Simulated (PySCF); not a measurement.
# What PBE and PBE0 cost for Si4H10O

Si4H10O (SMILES [SiH3]O[SiH2][SiH2][SiH3]) has 15 atoms, and is taken here as neutral and with spin multiplicity 1. An NMR calculation at the PBE0/pcSseg-1 level (163 basis functions) took 27 s in PySCF, on 1 thread of an Arm Neoverse N1.

Neighbour distances: Si–Si 2.31 Å, Si–O 1.61 to 1.62 Å, Si–H 1.46 to 1.48 Å. NMR calculations, run with PySCF 2.14.0 (with in-house routines). Settings: density fitting. Each one ran with 1 thread of an Arm Neoverse N1.
- LDA (MINI, 51 functions): 8.0 s; mean H shielding 27.54 ppm, HOMO–LUMO gap 5.48 eV
- PBE (6-31++G**, 166 functions): 41 s; mean H shielding 27.15 ppm, HOMO–LUMO gap 5.02 eV
- PBE0 (pcSseg-1, 163 functions; also field gradients): 27 s; mean H shielding 27.34 ppm, HOMO–LUMO gap 7.14 eV

No ratio to PBE/6-31++G** is drawn for PBE0/pcSseg-1, since the runs differ in settings.

Each time is the wall time of a single run on a host shared with other jobs, which makes it rough. The results hold for the settings shown, and need not be converged.
